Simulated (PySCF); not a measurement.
# C8H8Lu at 4 levels of theory: results, times and hardware

C8H8Lu has 17 atoms, and is taken here with a charge of +1 and with spin multiplicity 1. A run at the TPSSh level (185 basis functions) took 21 s in PySCF, on 4 threads of an AMD EPYC 7R43 (Zen 3), building on an earlier run. Every run below took under a minute.

Neighbour distances: Lu–C 2.42 Å, C–C 1.42 Å, C–H 1.09 Å. Single points with forces, run with PySCF 2.14.0. Settings: Lu lcecp-1-SVP with ECP60, C def2-SVP, H def2-SVP (185 functions); density fitting; 14 f electrons in the core, outside the multiplicity; started from an earlier run. Hardware for each run: 4 threads of an AMD EPYC 7R43 (Zen 3).

| Method | Energy (hartree) | HOMO–LUMO gap (eV) | Wall time |
| --- | --- | --- | --- |
| revPBE | −349.17019 | 2.51 | 16 s |
| M06-L | −349.19147 | 3.26 | 23 s |
| TPSSh | −349.25274 | 3.29 | 21 s |
| ωB97X | −349.12788 | 7.94 | 18 s |

No ratio to revPBE is drawn for M06-L, TPSSh or ωB97X, because of a start from an earlier run.

The TPSSh run was launched with `OMP_NUM_THREADS=4 python run.py`.

Each time is the wall time of a single run on a shared host, where other jobs can slow it. Results belong to these settings; their convergence is not shown here.
